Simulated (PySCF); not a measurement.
# C2H9F3SSi3 at 2 levels of theory: results, times and hardware

C2H9F3SSi3 (SMILES FC(F)(F)SC([SiH3])([SiH3])[SiH3]) has 18 atoms, and is taken here as neutral and with spin multiplicity 1. An NMR calculation at the PBE0/pcSseg-1 level (226 basis functions) took 87 s in PySCF, on 1 thread of an Arm Neoverse N1. Every run below took under five minutes.

Neighbour distances: C–S 1.81 to 1.83 Å, Si–C 1.91 Å, C–F 1.33 Å, Si–H 1.49 to 1.50 Å. NMR calculations, computed with PySCF 2.14.0 (with in-house routines). Settings: pcSseg-1 (226 functions); density fitting. Each run used 1 thread of an Arm Neoverse N1.
- PBE0 (continuum solvent, tetrahydrofuran): 87 s; mean C shielding 116.7 ppm, mean H shielding 27.01 ppm, HOMO–LUMO gap 6.86 eV
- ωB97X-D: 1.8 min; mean C shielding 118.2 ppm, mean H shielding 27.21 ppm, HOMO–LUMO gap 10.41 eV

No ratio is drawn from the two times, since the runs differ in settings.

Each time is the wall time of a single run on a host shared with other jobs, which makes it rough. The results hold for the settings shown, and need not be converged.
